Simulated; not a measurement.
C4H7NO2 at 3 levels of theory: results, times and hardware

C4H7NO2 (SMILES NC1COC1C=O) has 14 atoms, and is taken here as neutral and with spin multiplicity 1. A run at the CCSD(T)/def2-SVP level (133 basis functions) needed 27 s, on 2 threads of an Intel Xeon Platinum 8488C (Sapphire Rapids). Every run below took under a minute.

Neighbour distances include: C–O 1.21 to 1.44 Å, C–N 1.43 Å, C–C 1.51 to 1.58 Å, N–H 1.02 Å. Single points, computed with an electronic-structure code. Each run used 2 threads of an Intel Xeon Platinum 8488C (Sapphire Rapids).

Method   Basis                       Energy (hartree)  Correlation energy (hartree)  Wall time  Notes
MP2      def2-TZVPP (315 functions)  −361.13105        −1.32449                      10 s       7 frozen orbitals
CCSD(T)  def2-SVP (133 functions)    −360.53761        −1.15248                      27 s       7 frozen orbitals

No ratio is drawn from the two times, since the runs differ in settings.

Another geometry was used too. Neighbour distances include: C–O 1.20 to 1.43 Å, C–N 1.42 Å, C–C 1.49 to 1.58 Å, N–H 1.01 Å. Single point, computed with an electronic-structure code. Settings: def2-SVP (133 functions); no search from other starts. r²SCAN-D4 took 2.2 s on 2 threads of an Intel Xeon Platinum 8488C (Sapphire Rapids). Result: energy −361.30522 hartree, HOMO–LUMO gap 3.95 eV.

The CCSD(T)/def2-SVP run was launched with:
    dft run input.yaml --threads 2 --pin off --max-ram 5220MiB --events-out events.jsonl --progress --plain --runs-dir runs

Times are wall-clock times, each measured once on a shared host, where other jobs can slow it. The times of the program are those of a development build of December 2026. Unless noted, its times include a search for a lower state from other starts. Results belong to these settings; their convergence is not shown here.
